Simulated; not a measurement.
# C2H6SeSi2 at 8 levels of theory: results, times and hardware

C2H6SeSi2 (SMILES C1=C[Se][SiH2][SiH2]1) has 11 atoms, and is taken here as neutral and with spin multiplicity 1. A run at the CCSD(T)/def2-TZVPP level (278 basis functions) needed 5.7 min, on 4 threads of an Arm Neoverse V1. Every run below took under ten minutes.

Neighbour distances include: Si–Se 2.30 Å, C–Se 1.91 Å, Si–Si 2.34 Å, Si–C 1.86 Å. Single points, run with an electronic-structure code. Each one ran with 4 threads of an Arm Neoverse V1.

| Method | Basis | Energy (hartree) | Correlation energy (hartree) | HOMO–LUMO gap (eV) | Dipole (D) | Wall time | Notes |
| --- | --- | --- | --- | --- | --- | --- | --- |
| PBE-D4 | def2-TZVPP (278 functions) | −3059.65757 | – | 3.73 | 0.81 | 3.6 s | also forces |
| r²SCAN-D4 | def2-TZVPP (278 functions) | −3060.30470 | – | 4.10 | 0.90 | 8.0 s | also forces |
| B3LYP-D4 | def2-TZVPP (278 functions) | −3060.51249 | – | 5.26 | 0.88 | 8.5 s | also forces |
| PBE0-D4 | def2-TZVPP (278 functions) | −3059.79999 | – | 5.64 | – | 5.5 s |  |
| ωB97X-V | def2-TZVPP (278 functions) | −3060.07730 | – | 9.94 | – | 13 s |  |
| B2PLYP | def2-TZVPP (278 functions) | −3059.71658 | – | – | – | 9.5 s | 21 frozen orbitals |
| MP2 | def2-QZVPP (523 functions) | −3058.23030 | −1.17149 | – | – | 40 s | 21 frozen orbitals |
| CCSD(T) | def2-TZVPP (278 functions) | −3057.90874 | −0.91806 | – | – | 5.7 min | 21 frozen orbitals |

With matching settings and hardware, r²SCAN-D4/def2-TZVPP took about 2.2 times as long as PBE-D4/def2-TZVPP, and B3LYP-D4/def2-TZVPP about 2.4 times. No ratio to PBE-D4/def2-TZVPP is drawn for the other higher levels, since the runs differ in settings.

The CCSD(T)/def2-TZVPP run was launched with `dft run in.yaml --threads 4 --pin off --events-out ev --progress --plain --max-ram 10444MiB`.

Each time is the wall time of a single run on a shared host, where other jobs can slow it. The times of the program are those of a development build of December 2026. Unless noted, its times include a search for a lower state from other starts. The results hold for the settings shown, and need not be converged.
